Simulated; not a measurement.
The cost of calculations on C3H2F4S

C3H2F4S (SMILES FC(F)(F)C1(F)CS1) has 10 atoms, and is taken here as neutral and with spin multiplicity 1. A run at the CCSD(T)/def2-SVP level (126 basis functions) took 31 s, on 2 threads of an Intel Xeon at 2.7 GHz. Every run below took under a minute.

Neighbour distances: C–S 1.78 to 1.82 Å, C–F 1.33 to 1.35 Å, C–C 1.47 to 1.52 Å, C–H 1.09 Å. Single points, run with an electronic-structure code. Hardware for each run: 2 threads of an Intel Xeon at 2.7 GHz.

Method   Basis                       Energy (hartree)  Correlation energy (hartree)  Wall time  Notes
MP2      def2-TZVPP (287 functions)  −911.90022        −1.63921                      12 s       12 frozen orbitals
CCSD(T)  def2-SVP (126 functions)    −910.81478        −1.32382                      31 s       12 frozen orbitals

No cost ratio is given, since the runs differ in settings.

Another geometry was used too. Neighbour distances: C–S 1.79 to 1.81 Å, C–F 1.33 to 1.35 Å, C–C 1.48 to 1.52 Å, C–H 1.08 Å. Single point, run with an electronic-structure code. Settings: def2-SVP (126 functions); no search from other starts. r²SCAN-D4 took 2.3 s on 2 threads of an Intel Xeon at 2.7 GHz. Result: energy −912.29322 hartree.

The CCSD(T)/def2-SVP run was launched with:
    dft run input.yaml --threads 2 --pin off --max-ram 4350MiB --events-out events.jsonl --progress --plain --runs-dir runs

Times are wall-clock times, each measured once on a host shared with other jobs, which makes it rough. The program was a development build of December 2026, and later builds may differ in speed. Unless noted, its times include a search for a lower state from other starts. The results hold for the settings shown, and need not be converged.
